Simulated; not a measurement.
# C3H12AlSi at 12 levels of theory: results, times and hardware

C3H12AlSi has 17 atoms, and is taken here as neutral and with spin multiplicity 2. A run at the CCSD(T)/def2-TZVPP level (345 basis functions) took 12 s, on one NVIDIA H100 GPU and 4 threads of an AMD EPYC 7R13 (Zen 3). Every run below took under a minute.

Neighbour distances: Al–C 1.93 to 1.96 Å, Si–H 1.49 to 1.63 Å, C–H 1.09 to 1.10 Å. No bond of normal length joins SiH4 and C3H8Al, which come within 1.55 Å. The geometry comes from a search for a transition state. Single points, run with an electronic-structure code. Settings: unrestricted.

| Method | Basis | Energy (hartree) | Correlation energy (hartree) | Wall time | Hardware | Notes |
| --- | --- | --- | --- | --- | --- | --- |
| LDA | def2-TZVPP (345 functions) | −650.03120 | – | 1.9 s | 1 × NVIDIA H100 + 4 threads, AMD EPYC 7R13 (Zen 3) |  |
| PBE-D4 | def2-TZVPP (345 functions) | −652.98458 | – | 2.1 s | 1 × NVIDIA H100 + 4 threads, AMD EPYC 7R13 (Zen 3) |  |
| B97M-V | def2-TZVPP (345 functions) | −653.32114 | – | 3.0 s | 1 × NVIDIA H100 + 4 threads, AMD EPYC 7R13 (Zen 3) |  |
| r²SCAN-D4 | def2-TZVPP (345 functions) | −653.31977 | – | 2.4 s | 1 × NVIDIA H100 + 4 threads, AMD EPYC 7R13 (Zen 3) |  |
| HF | STO-3G (45 functions) | −643.76532 | – | 0.30 s | 4 threads, AMD EPYC 7R13 (Zen 3) |  |
| B3LYP-D4 | def2-TZVPP (345 functions) | −653.52918 | – | 2.1 s | 1 × NVIDIA H100 + 4 threads, AMD EPYC 7R13 (Zen 3) |  |
| PBE0-D4 | def2-TZVPP (345 functions) | −653.06200 | – | 2.4 s | 1 × NVIDIA H100 + 4 threads, AMD EPYC 7R13 (Zen 3) |  |
| ωB97M-V | def2-TZVPP (345 functions) | −653.30835 | – | 3.8 s | 1 × NVIDIA H100 + 4 threads, AMD EPYC 7R13 (Zen 3) |  |
| PBE-QIDH | def2-TZVPP (345 functions) | −652.85864 | – | 2.9 s | 1 × NVIDIA H100 + 4 threads, AMD EPYC 7R13 (Zen 3) | 13 frozen orbitals |
| MP2 | def2-QZVPP (671 functions) | −652.24537 | −0.79490 | 4.1 s | 1 × NVIDIA H100 + 4 threads, AMD EPYC 7R13 (Zen 3) | 13 frozen orbitals |
| RPA@PBE | def2-TZVPP (345 functions) | −652.74074 | −1.37630 | 3.9 s | 1 × NVIDIA H100 + 4 threads, AMD EPYC 7R13 (Zen 3) | 13 frozen orbitals |
| CCSD(T) | def2-TZVPP (345 functions) | −652.28566 | −0.85735 | 12 s | 1 × NVIDIA H100 + 4 threads, AMD EPYC 7R13 (Zen 3) | 13 frozen orbitals |

No ratio to PBE-D4/def2-TZVPP is drawn for the higher levels, because of different settings or searches for a lower state.

The CCSD(T)/def2-TZVPP run was launched with `dft run in.yaml --threads 4 --pin off --events-out ev --progress --plain --max-ram 41984MiB --backend cuda --devices 0, --max-vram 37GiB`.

Each time is the wall time of a single run on a host shared with other jobs, which makes it rough. Other jobs may have used the GPU too. The program was a development build of December 2026, and later builds may differ in speed. Unless noted, its times include a search for a lower state from other starts. Results belong to these settings; their convergence is not shown here.
